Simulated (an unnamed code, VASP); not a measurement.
# Si16O: results and run times by method

The system is a supercell of composition Si16O. A relaxation of the atoms at the r²SCAN level (17 atoms, 2×2×2 k mesh) finished in 8.3 min in the unnamed code, on 4 threads of an Intel Xeon Platinum 8259CL (Cascade Lake).

Starting cell: 17 atoms, edges of 7.679 Å, angles of 60°, 18.84 Å³ per atom. Relaxation of the atoms, run with the unnamed code. Settings: plane waves to 500 eV with PAW; a 2×2×2 k mesh; spin-polarised. r²SCAN took 8.3 min on 4 threads of an Intel Xeon Platinum 8259CL (Cascade Lake). Result: gap 0.68 eV.

Starting cell: 17 atoms, edges of 7.679 Å, angles of 60°, 18.84 Å³ per atom. Its atoms' positions may differ from those above. Relaxation of the atoms, computed with VASP 6.6.1. Further output: populations. Settings: plane waves to 520 eV with PAW (O, Si); a 2×2×2 k mesh; spin-polarised; PBEsol. Result: no gap.

The r²SCAN run was launched with `dft run input.yaml --threads 4 --pin off --max-ram 10240MiB --backend cpu --events-out ev --progress --plain --runs-dir out`.

Times are wall-clock times, each measured once on a shared host, where other jobs can slow it. The times of the unnamed code are those of a development build of December 2026. Gaps lie between the cell's highest filled and lowest empty level on the k mesh. The 2×2×2 mesh is coarse, and a denser one would cost more. Some runs may not have reached the lowest state. The results hold for the settings shown, and need not be converged.
